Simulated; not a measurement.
# What HF and r²SCAN cost for CH4F2NSi

CH4F2NSi (SMILES F.[NH+]#[Si]CF) has 9 atoms, and is taken here with a charge of +1 and with spin multiplicity 1. A run at the r²SCAN-D4/def2-SVP level (94 basis functions) finished in 1.8 s, on 1 thread of an Intel Xeon Platinum 8488C (Sapphire Rapids). Every run below took under ten seconds.

Neighbour distances include: Si–N 1.59 Å, Si–C 1.90 Å, C–F 1.37 Å, F–H 0.94 Å. No bond of normal length joins CH3FNSi and HF, which come within 2.35 Å. Single points, run with an electronic-structure code. Each one ran with 1 thread of an Intel Xeon Platinum 8488C (Sapphire Rapids).
- r²SCAN-D4 (def2-SVP, 94 functions; no search from other starts): 1.8 s; energy −583.59278 hartree, HOMO–LUMO gap 4.35 eV
- HF (STO-3G, 33 functions): 0.22 s; energy −574.82087 hartree

No cost ratio is given, since the runs differ in settings.

The r²SCAN-D4/def2-SVP run was launched with `dft run input.yaml --threads 1 --pin off --max-ram 2610MiB --events-out events.jsonl --progress --plain --runs-dir runs`.

Times are wall-clock times, each measured once on a shared host, where other jobs can slow it. The times of the program are those of a development build of December 2026. Unless noted, its times include a search for a lower state from other starts. The results hold for the settings shown, and need not be converged.
